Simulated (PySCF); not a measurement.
# Timings for C4H7FO: HF, MP2 and more

C4H7FO (SMILES OCCC=CF) has 13 atoms, and is taken here as neutral and with spin multiplicity 1. A run at the MP2/def2-SVPD level (182 basis functions) finished in 3.7 min in PySCF, on 1 thread of an Intel Xeon at 2.7 GHz. Every run below took under five minutes.

Neighbour distances include: C–F 1.35 Å, C–O 1.41 Å, C–C 1.32 to 1.53 Å, O–H 0.96 Å. Single points, computed with PySCF 2.14.0. Each run used 1 thread of an Intel Xeon at 2.7 GHz.

| Method | Basis | Energy (hartree) | Correlation energy (hartree) | HOMO–LUMO gap (eV) | Dipole (D) | Wall time | Notes |
| --- | --- | --- | --- | --- | --- | --- | --- |
| HF | def2-SVP (119 functions) | −329.55876 | – | 14.43 | 1.87 | 23 s | also forces |
| B3LYP | 6-31G* (104 functions) | −331.65600 | – | 7.49 | 1.63 | 57 s | Cartesian functions; also forces |
| PBE0 | def2-SVP (119 functions) | −331.05425 | – | 7.88 | 1.72 | 76 s | also forces |
| B2PLYP | 6-311+G** (174 functions) | −331.46962 | – | – | – | 98 s | 6 frozen orbitals |
| MP2 | def2-SVPD (182 functions) | −330.53798 | −0.95801 | – | – | 3.7 min | 6 frozen orbitals; also forces |

No ratio to HF/def2-SVP is drawn for the higher levels, because of different settings or possibly different loads on the hosts.

The MP2/def2-SVPD run was launched with `OMP_NUM_THREADS=1 python input.py`.

Each time is the wall time of a single run on a host shared with other jobs, which makes it rough. Results belong to these settings; their convergence is not shown here.
